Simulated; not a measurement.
# What HF and r²SCAN cost for CH3MgSSi

CH3MgSSi (SMILES C=[Si]=[S+][MgH]) has 7 atoms, and is taken here with a charge of +1 and with spin multiplicity 1. A run at the r²SCAN-D4/def2-SVP level (83 basis functions) needed 1.8 s, on 2 threads of an Intel Xeon at 2.7 GHz. Every run below took under ten seconds.

Neighbour distances include: Si–S 2.04 Å, Mg–S 2.42 Å, Si–C 1.76 Å, Mg–H 1.56 Å. Single points, computed with an electronic-structure code. Hardware for each run: 2 threads of an Intel Xeon at 2.7 GHz.
- r²SCAN-D4 (def2-SVP, 83 functions; no search from other starts): 1.8 s; energy −926.94474 hartree
- HF (STO-3G, 35 functions): 0.26 s; energy −914.81037 hartree

No ratio is drawn from the two times, since the runs differ in settings.

The r²SCAN-D4/def2-SVP run was launched with `dft run input.yaml --threads 2 --pin off --max-ram 4350MiB --events-out events.jsonl --progress --plain --runs-dir runs`.

Times are wall-clock times, each measured once on a host shared with other jobs, which makes it rough. The program was a development build of December 2026, and later builds may differ in speed. Unless noted, its times include a search for a lower state from other starts. The results hold for the settings shown, and need not be converged.
